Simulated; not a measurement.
The cost of calculations on C5H6

C5H6 (SMILES C=CC1=CC1) has 11 atoms, and is taken here as neutral and with spin multiplicity 1. A run at the CCSD(T)/def2-TZVPP level (239 basis functions) needed 3.5 min, on 2 threads of an Intel Xeon 6975P-C (Granite Rapids). Every run below took under five minutes.

Neighbour distances: C–C 1.30 to 1.50 Å, C–H 1.08 to 1.09 Å. Single points, computed with an electronic-structure code. Hardware for each run: 2 threads of an Intel Xeon 6975P-C (Granite Rapids).

Method      Basis                       Energy (hartree)  Correlation energy (hartree)  HOMO–LUMO gap (eV)  Dipole (D)  Wall time  Notes
LDA         def2-TZVPP (239 functions)  −192.27936        –                             3.52                –           1.9 s
revPBE-D4   def2-TZVPP (239 functions)  −194.07480        –                             3.63                –           2.7 s
B97M-V      def2-TZVPP (239 functions)  −194.11000        –                             4.00                –           9.0 s
r²SCAN-D4   def2-TZVPP (239 functions)  −193.98010        –                             3.90                0.54        4.6 s      also forces
HF          def2-TZVPP (239 functions)  −192.78859        –                             –                   –           3.0 s
HSE06-D4    def2-TZVPP (239 functions)  −193.85319        –                             4.76                –           4.1 s
PBE0-D4     def2-TZVPP (239 functions)  −193.86525        –                             5.53                –           3.7 s
r²SCAN0-D4  def2-TZVPP (239 functions)  −193.95895        –                             5.72                –           6.0 s
B2PLYP      def2-TZVPP (239 functions)  −193.91916        –                             –                   –           8.0 s      5 frozen orbitals
MP2         def2-QZVPP (465 functions)  −193.64725        −0.85029                      –                   –           41 s       5 frozen orbitals
RPA@PBE     def2-TZVPP (239 functions)  −194.04841        −1.30467                      –                   –           7.5 s      5 frozen orbitals
CCSD(T)     def2-TZVPP (239 functions)  −193.66210        −0.87351                      –                   –           3.5 min    5 frozen orbitals

At the same numerical settings on the same kind of machine, B2PLYP/def2-TZVPP took about 4.3 times as long as LDA/def2-TZVPP, RPA@PBE/def2-TZVPP about 4.0 times and CCSD(T)/def2-TZVPP about 110 times. No ratio to LDA/def2-TZVPP is drawn for r²SCAN-D4/def2-TZVPP or MP2/def2-QZVPP, since the runs differ in settings.

The CCSD(T)/def2-TZVPP run was launched with:
    dft run in.yaml --threads 2 --pin off --events-out ev --progress --plain --max-ram 4352MiB

Times are wall-clock times, each measured once on a host shared with other jobs, which makes it rough. The program was a development build of December 2026, and later builds may differ in speed. Unless noted, its times include a search for a lower state from other starts. Results belong to these settings; their convergence is not shown here.
